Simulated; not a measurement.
# Si2P: results and run times by method

Si2P has 3 atoms, and is taken here as neutral and with spin multiplicity 4, which need not be its ground state. A run at the CCSDT(Q)/cc-pVTZ level (102 basis functions) needed 41 s, on one NVIDIA H100 GPU and 2 threads of an AMD EPYC 7R13 (Zen 3). Every run below took under five minutes.

Neighbour distances: Si–P 2.10 Å, Si–Si 2.23 Å. Single points, run with an electronic-structure code.

| Method | Basis | Energy (hartree) | Correlation energy (hartree) | Wall time | Hardware | Notes |
| --- | --- | --- | --- | --- | --- | --- |
| LDA | cc-pVTZ (102 functions) | −916.66366 | – | 3.2 s | 1 × NVIDIA H100 + 2 threads, AMD EPYC 7R13 (Zen 3) | unrestricted |
| PBE | cc-pVTZ (102 functions) | −919.78521 | – | 3.7 s | 1 × NVIDIA H100 + 2 threads, AMD EPYC 7R13 (Zen 3) | unrestricted |
| r²SCAN | cc-pVTZ (102 functions) | −920.15365 | – | 4.5 s | 1 × NVIDIA H100 + 2 threads, AMD EPYC 7R13 (Zen 3) | unrestricted |
| HF | cc-pVTZ (102 functions) | −918.52457 | – | 16 s | 1 thread, AMD EPYC 7R13 (Zen 3) | unrestricted |
| B3LYP | cc-pVTZ (102 functions) | −920.28005 | – | 3.1 s | 1 × NVIDIA H100 + 2 threads, AMD EPYC 7R13 (Zen 3) | unrestricted |
| PBE0 | cc-pVTZ (102 functions) | −919.85820 | – | 3.4 s | 1 × NVIDIA H100 + 2 threads, AMD EPYC 7R13 (Zen 3) | unrestricted |
| ωB97M-V | cc-pVTZ (102 functions) | −920.16498 | – | 5.5 s | 1 × NVIDIA H100 + 2 threads, AMD EPYC 7R13 (Zen 3) | unrestricted |
| B2PLYP | cc-pVTZ (102 functions) | −919.86255 | – | 2.8 s | 1 × NVIDIA H100 + 2 threads, AMD EPYC 7R13 (Zen 3) | 15 frozen orbitals; unrestricted |
| MP2 | cc-pVDZ (54 functions) | −918.71854 | −0.23993 | 7.0 s | 1 thread, Arm Neoverse V1 | 15 frozen orbitals; restricted open-shell |
| RPA@PBE | cc-pVTZ (102 functions) | −919.04297 | −0.55811 | 5.5 s | 1 × NVIDIA H100 + 2 threads, AMD EPYC 7R13 (Zen 3) | 15 frozen orbitals; unrestricted |
| CCSD(T) | cc-pVTZ (102 functions) | −918.87007 | −0.34546 | 15 s | 1 × NVIDIA H100 + 2 threads, AMD EPYC 7R13 (Zen 3) | 15 frozen orbitals; unrestricted |
| CCSD(T) | def2-QZVPP (210 functions) | −918.90137 | −0.36587 | 2.2 min | 4 threads, Arm Neoverse V1 | 15 frozen orbitals; unrestricted |
| CCSDT(Q) | cc-pVTZ (102 functions) | −918.87545 | −0.35085 | 41 s | 1 × NVIDIA H100 + 2 threads, AMD EPYC 7R13 (Zen 3) | 15 frozen orbitals; unrestricted |

No ratio to PBE/cc-pVTZ is drawn for the higher levels, because of different hardware or settings or searches for a lower state. ⟨S²⟩ of the unrestricted determinant reaches 4.00, against 3.75 for a pure spin state. CCSDT(Q)/cc-pVTZ lies 5.38 millihartree below CCSD(T)/cc-pVTZ. The T1 diagnostic reaches 0.049, so coupled cluster is less dependable here than usual.

The CCSDT(Q)/cc-pVTZ run was launched with `dft run in.yaml --threads 2 --pin off --events-out ev --progress --plain --max-ram 24576MiB --backend cuda --devices 0, --max-vram 18GiB`.

Each time is the wall time of a single run on a host shared with other jobs, which makes it rough. Other jobs may have used the GPU too. The program was a development build of December 2026, and later builds may differ in speed. Unless noted, its times include a search for a lower state from other starts. Results belong to these settings; their convergence is not shown here.
